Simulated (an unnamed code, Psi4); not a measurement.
# What CCSD(T) cost for BSiH2Cl3

BSiH2Cl3 (SMILES B[Si](Cl)(Cl)Cl) has 7 atoms, and is taken here as neutral and with spin multiplicity 1. A run at the CCSD(T)/def2-TZVPP level (227 basis functions) took 36 s in the unnamed code, on 4 threads of an Intel Xeon Platinum 8581C (Emerald Rapids).

Neighbour distances: Si–Cl 2.04 to 2.05 Å, B–Si 2.00 Å, B–H 1.19 Å. Single points, run with the unnamed code. Each run used 4 threads of an Intel Xeon Platinum 8581C (Emerald Rapids).

| Method | Basis | Energy (hartree) | Correlation energy (hartree) | HOMO–LUMO gap (eV) | Dipole (D) | Wall time | Notes |
| --- | --- | --- | --- | --- | --- | --- | --- |
| LDA | def2-TZVPP (227 functions) | −1690.41265 | – | 3.19 | – | 0.90 s |  |
| revPBE-D4 | def2-TZVPP (227 functions) | −1696.02456 | – | 3.47 | – | 1.2 s |  |
| B97M-V | def2-TZVPP (227 functions) | −1695.91102 | – | 4.00 | – | 4.2 s |  |
| r²SCAN-D4 | def2-TZVPP (227 functions) | −1696.19682 | – | 4.01 | 1.37 | 2.5 s | also forces |
| HSE06-D4 | def2-TZVPP (227 functions) | −1695.69208 | – | 4.85 | – | 2.3 s |  |
| PBE0-D4 | def2-TZVPP (227 functions) | −1695.72394 | – | 5.64 | – | 2.1 s |  |
| ωB97X-V | def2-TZVPP (227 functions) | −1696.07428 | – | 10.21 | – | 4.2 s |  |
| B2PLYP | def2-TZVPP (227 functions) | −1695.79185 | – | – | – | 3.0 s | 21 frozen orbitals |
| MP2 | def2-QZVPP (397 functions) | −1694.36849 | −0.84880 | – | – | 9.5 s | 21 frozen orbitals |
| RPA@PBE | def2-TZVPP (227 functions) | −1694.71800 | −1.30813 | – | – | 2.4 s | 21 frozen orbitals |
| CCSD(T) | def2-TZVPP (227 functions) | −1694.34569 | −0.87409 | – | – | 36 s | 21 frozen orbitals |

With matching settings and hardware, B2PLYP/def2-TZVPP took about 2.5 times as long as revPBE-D4/def2-TZVPP, RPA@PBE/def2-TZVPP about 2.0 times and CCSD(T)/def2-TZVPP about 30 times. No ratio to revPBE-D4/def2-TZVPP is drawn for r²SCAN-D4/def2-TZVPP or MP2/def2-QZVPP, since the runs differ in settings.

Neighbour distances: Si–Cl 2.04 to 2.05 Å, B–Si 2.00 Å, B–H 1.19 Å. Single points, run with Psi4 1.11. Settings: density fitting. Hardware for each run: 2 threads of an Intel Xeon Platinum 8259CL (Cascade Lake).

| Method | Basis | Energy (hartree) | Correlation energy (hartree) | HOMO–LUMO gap (eV) | Dipole (D) | Notes |
| --- | --- | --- | --- | --- | --- | --- |
| PBE-D4 | def2-TZVPP (227 functions) | −1695.57635 | – | 3.39 | 1.25 |  |
| r²SCAN-D4 | def2-TZVPP (227 functions) | −1696.19666 | – | 4.00 | 1.37 |  |
| ωB97M-V | def2-TZVPP (227 functions) | −1696.23032 | – | 9.78 | 1.46 |  |
| MP2 | def2-QZVPP (397 functions) | −1694.36793 | −0.84841 | – | – | 21 frozen orbitals; density fitting for correlation |
| CCSD(T) | def2-TZVPP (227 functions) | −1694.34702 | −0.87555 | – | – | 21 frozen orbitals; density fitting for correlation |

No ratio to PBE-D4/def2-TZVPP is drawn for the higher levels, since the runs differ in settings.

The CCSD(T)/def2-TZVPP (unnamed code) run was launched with `dft run in.yaml --threads 4 --pin off --events-out ev --progress --plain --max-ram 10444MiB`.

Each time is the wall time of a single run on a shared host, where other jobs can slow it. The times of the unnamed code are those of a development build of December 2026. Unless noted, its times include a search for a lower state from other starts. Results belong to these settings; their convergence is not shown here.
